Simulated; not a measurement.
# Timings for Li3SbS4: PBEsol and r²SCAN

The system is a crystal of composition Li3SbS4. A relaxation of cell and atoms at the r²SCAN+rVV10 level (8 atoms, 6×6×6 k mesh) finished in 1.7 min, on 4 threads of an Arm Neoverse V1. Every run below took under five minutes.

Starting cell: 8 atoms, space group R3m, edges of 11.024 Å, angles of 21°, 18.85 Å³ per atom. Relaxation of cell and atoms, computed with an electronic-structure code. Settings: plane waves to 500 eV with PAW; a 6×6×6 k mesh; no spin polarisation. r²SCAN+rVV10 took 1.7 min on 4 threads of an Arm Neoverse V1. Result: relaxed volume 19.30 Å³/atom, no gap.

Starting cell: 8 atoms, space group R3m, edges of 13.008 Å, angles of 17.5°, 21.66 Å³ per atom. Relaxation of cell and atoms, computed with an electronic-structure code. Settings: plane waves to 420 eV with PAW; a 6×6×6 k mesh; no spin polarisation. PBEsol took 63 s on 4 threads of an Arm Neoverse V1. Result: relaxed volume 18.85 Å³/atom, no gap.

The r²SCAN+rVV10 run was launched with `dft run input.yaml --threads 4 --pin off --max-ram 4608MiB --backend cpu --events-out ev --progress --plain --runs-dir out`.

Each time is the wall time of a single run on a host shared with other jobs, which makes it rough. The times of the program are those of a development build of December 2026. The results hold for the settings shown, and need not be converged.
